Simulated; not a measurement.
# CH4LiNSi at 6 levels of theory: results, times and hardware

CH4LiNSi has 8 atoms, and is taken here as neutral and with spin multiplicity 1. A run at the CCSD(T)/def2-TZVPP level (179 basis functions) finished in 39 s, on 2 threads of an Arm Neoverse V1. Every run below took under a minute.

Neighbour distances include: Si–N 1.66 Å, Si–C 1.70 Å, Li–Si 2.55 Å, Li–N 1.77 Å. Single points, run with an electronic-structure code. Settings: def2-TZVPP (179 functions). Each one ran with 2 threads of an Arm Neoverse V1.
- PBE-D4: 2.2 s; energy −392.03428 hartree
- r²SCAN-D4: 4.9 s; energy −392.23912 hartree
- B3LYP-D4: 3.0 s; energy −392.36563 hartree
- PBE0-D4: 3.1 s; energy −392.07011 hartree, HOMO–LUMO gap 3.73 eV
- ωB97M-V: 10 s; energy −392.25282 hartree
- CCSD(T) (7 frozen orbitals): 39 s; energy −391.66446 hartree, correlation energy −0.60024 hartree

With matching settings and hardware, r²SCAN-D4 took about 2.2 times as long as PBE-D4, ωB97M-V about 4.4 times and CCSD(T) about 17 times.

The CCSD(T) run was launched with `dft run in.yaml --threads 2 --pin off --events-out ev --progress --plain --max-ram 4352MiB`.

Each time is the wall time of a single run on a host shared with other jobs, which makes it rough. The program was a development build of December 2026, and later builds may differ in speed. Unless noted, its times include a search for a lower state from other starts. The results hold for the settings shown, and need not be converged.
